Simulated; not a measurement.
# C5H6BCl: results and run times by method

C5H6BCl has 13 atoms, and is taken here as neutral and with spin multiplicity 1. A run at the CCSD(T)/def2-SVP level (132 basis functions) finished in 28 s, on 2 threads of an Arm Neoverse V2.

Neighbour distances include: C–Cl 1.71 Å, C–C 1.39 to 1.46 Å, B–C 1.71 to 1.74 Å, C–H 1.09 Å. Single points, computed with an electronic-structure code. Each one ran with 2 threads of an Arm Neoverse V2.

| Method | Basis | Energy (hartree) | Correlation energy (hartree) | Wall time | Notes |
| --- | --- | --- | --- | --- | --- |
| MP2 | def2-TZVPP (312 functions) | −678.14593 | −1.11040 | 16 s | 11 frozen orbitals |
| CCSD(T) | def2-SVP (132 functions) | −677.62364 | −0.98353 | 28 s | 11 frozen orbitals |

No ratio is drawn from the two times, since the runs differ in settings.

Another geometry was used too. Neighbour distances include: C–Cl 1.70 Å, C–C 1.38 to 1.46 Å, B–C 1.70 to 1.72 Å, C–H 1.07 to 1.08 Å. Single point, computed with an electronic-structure code. Settings: def2-SVP (132 functions); no search from other starts. r²SCAN-D4 took 3.3 s on 2 threads of an Arm Neoverse V2. Result: energy −678.67449 hartree, HOMO–LUMO gap 3.78 eV.

The CCSD(T)/def2-SVP run was launched with `dft run input.yaml --threads 2 --pin off --max-ram 5220MiB --events-out events.jsonl --progress --plain --runs-dir runs`.

Each time is the wall time of a single run on a host shared with other jobs, which makes it rough. The times of the program are those of a development build of December 2026. Unless noted, its times include a search for a lower state from other starts. Results belong to these settings; their convergence is not shown here.
